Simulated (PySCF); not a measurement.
# The cost of calculations on C4H9NSi2

C4H9NSi2 (SMILES CC([SiH3])=C[SiH2]C#N) has 16 atoms, and is taken here as neutral and with spin multiplicity 1. An NMR calculation at the PBE0/pcSseg-1 level (178 basis functions) needed 30 s in PySCF, on 1 thread of an Intel Xeon Platinum 8488C (Sapphire Rapids).

Neighbour distances include: Si–C 1.87 to 1.90 Å, C–N 1.15 Å, C–C 1.34 to 1.50 Å, Si–H 1.46 to 1.47 Å. NMR calculations, run with PySCF 2.14.0 (with in-house routines). Settings: density fitting. Each one ran with 1 thread of an Intel Xeon Platinum 8488C (Sapphire Rapids).

| Method | Basis | Mean C shielding (ppm) | Mean H shielding (ppm) | HOMO–LUMO gap (eV) | Wall time | Notes |
| --- | --- | --- | --- | --- | --- | --- |
| OLYP | ANO-RCC-VDZP (151 functions) | 79.0 | 27.83 | 4.81 | 1.9 min |  |
| PBE0 | pcSseg-1 (178 functions) | 71.3 | 27.78 | 6.82 | 30 s | also field gradients |

No ratio is drawn from the two times, since the runs differ in settings.

Each time is the wall time of a single run on a shared host, where other jobs can slow it. The results hold for the settings shown, and need not be converged.
